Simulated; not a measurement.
# What LDA and CCSD(T) cost for C4H3F7

C4H3F7 (SMILES FC(F)CC(F)(F)C(F)(F)F) has 14 atoms, and is taken here as neutral and with spin multiplicity 1. A run at the CCSD(T)/def2-TZVPP level (383 basis functions) took 41 s, on one NVIDIA H100 GPU and 4 threads of an AMD EPYC 7R13 (Zen 3). Every run below took under a minute.

Neighbour distances: C–F 1.33 to 1.36 Å, C–C 1.51 to 1.55 Å, C–H 1.09 Å. Single points, run with an electronic-structure code. Hardware for each run: one NVIDIA H100 GPU and 4 threads of an AMD EPYC 7R13 (Zen 3).

| Method | Basis | Energy (hartree) | Correlation energy (hartree) | HOMO–LUMO gap (eV) | Dipole (D) | Wall time | Notes |
| --- | --- | --- | --- | --- | --- | --- | --- |
| LDA | def2-TZVPP (383 functions) | −847.72067 | – | 8.46 | – | 1.9 s |  |
| BLYP-D4 | def2-TZVPP (383 functions) | −853.42542 | – | 8.69 | – | 2.0 s |  |
| B97M-V | def2-TZVPP (383 functions) | −853.27554 | – | 9.59 | – | 2.5 s |  |
| r²SCAN-D4 | def2-TZVPP (383 functions) | −853.15934 | – | 9.48 | 1.12 | 2.3 s | also forces |
| CAM-B3LYP-D4 | def2-TZVPP (383 functions) | −853.30389 | – | 14.00 | – | 3.4 s |  |
| HSE06-D4 | def2-TZVPP (383 functions) | −852.65510 | – | 10.75 | – | 3.3 s |  |
| PBE0-D4 | def2-TZVPP (383 functions) | −852.69143 | – | 11.55 | – | 1.7 s |  |
| PBE-QIDH | def2-TZVPP (383 functions) | −852.57620 | – | – | – | 4.0 s | 11 frozen orbitals |
| MP2 | def2-QZVPP (717 functions) | −852.29757 | −2.58591 | – | – | 4.8 s | 11 frozen orbitals |
| RPA@PBE | def2-TZVPP (383 functions) | −853.11700 | −3.58123 | – | – | 2.7 s | 11 frozen orbitals |
| CCSD(T) | def2-TZVPP (383 functions) | −852.15063 | −2.47503 | – | – | 41 s | 11 frozen orbitals |

No ratio to LDA/def2-TZVPP is drawn for the higher levels, because of different settings or a GPU on a shared host.

The CCSD(T)/def2-TZVPP run was launched with `dft run in.yaml --threads 4 --pin off --events-out ev --progress --plain --max-ram 63488MiB --backend cuda --devices 0, --max-vram 37GiB`.

Times are wall-clock times, each measured once on a host shared with other jobs, which makes it rough. Other jobs may have used the GPU too. The times of the program are those of a development build of December 2026. Unless noted, its times include a search for a lower state from other starts. The results hold for the settings shown, and need not be converged.
